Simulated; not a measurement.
# Timings for C2H6BrFSi: PBE, CCSD(T) and more

C2H6BrFSi (SMILES CC(F)([SiH3])Br) has 11 atoms, and is taken here as neutral and with spin multiplicity 1. A run at the CCSD(T)/def2-TZVPP level (267 basis functions) finished in 4.2 s, on one NVIDIA H100 GPU and 2 threads of an AMD EPYC 7R13 (Zen 3). Every run below took under a minute.

Neighbour distances include: C–Br 1.97 Å, Si–C 1.91 Å, C–F 1.37 Å, C–C 1.50 Å. Single points, computed with an electronic-structure code.

| Method | Basis | Energy (hartree) | Correlation energy (hartree) | HOMO–LUMO gap (eV) | Dipole (D) | Wall time | Hardware | Notes |
| --- | --- | --- | --- | --- | --- | --- | --- | --- |
| PBE-D4 | def2-TZVPP (267 functions) | −3042.65317 | – | 5.16 | 1.90 | 4.2 s | 2 threads, AMD EPYC 7R13 (Zen 3) | also forces |
| r²SCAN-D4 | def2-TZVPP (267 functions) | −3043.25931 | – | 5.67 | 2.05 | 9.0 s | 2 threads, AMD EPYC 7R13 (Zen 3) | also forces |
| B3LYP-D4 | def2-TZVPP (267 functions) | −3043.45826 | – | 6.95 | 2.02 | 11 s | 2 threads, AMD EPYC 7R13 (Zen 3) | also forces |
| PBE0-D4 | def2-TZVPP (267 functions) | −3042.78207 | – | 7.43 | – | 8.0 s | 2 threads, AMD EPYC 7R13 (Zen 3) |  |
| ωB97M-V | def2-TZVPP (267 functions) | −3043.15151 | – | 11.64 | 2.03 | 25 s | 2 threads, AMD EPYC 7R13 (Zen 3) | also forces |
| B2PLYP | def2-TZVPP (267 functions) | −3042.75378 | – | – | – | 14 s | 2 threads, AMD EPYC 7R13 (Zen 3) | 17 frozen orbitals |
| MP2 | def2-QZVPP (510 functions) | −3041.52756 | −1.37332 | – | – | 4.8 s | 1 × NVIDIA H100 + 2 threads, AMD EPYC 7R13 (Zen 3) | 17 frozen orbitals |
| CCSD(T) | def2-TZVPP (267 functions) | −3041.16745 | −1.07942 | – | – | 4.2 s | 1 × NVIDIA H100 + 2 threads, AMD EPYC 7R13 (Zen 3) | 17 frozen orbitals |

With matching settings and hardware, r²SCAN-D4/def2-TZVPP took about 2.2 times as long as PBE-D4/def2-TZVPP. No ratio to PBE-D4/def2-TZVPP is drawn for the other higher levels, because of different hardware or settings or possibly different loads on the hosts.

Neighbour distances at the start include: C–Br 2.01 Å, Si–C 1.93 Å, C–F 1.38 Å, C–C 1.51 Å. Geometry optimisation, run with an electronic-structure code. Settings: def2-TZVP (214 functions). PBE0-D4 took 9.5 s on one NVIDIA H100 GPU and 2 threads of an AMD EPYC 7R13 (Zen 3). Result: energy −3042.78057 hartree, dipole 2.03 D.

The CCSD(T)/def2-TZVPP run was launched with `dft run in.yaml --threads 2 --pin off --events-out ev --progress --plain --max-ram 22528MiB --backend cuda --devices 0, --max-vram 18GiB`.

Each time is the wall time of a single run on a host shared with other jobs, which makes it rough. Other jobs may have used the GPU too. The program was a development build of December 2026, and later builds may differ in speed. Unless noted, its times include a search for a lower state from other starts. The results hold for the settings shown, and need not be converged.
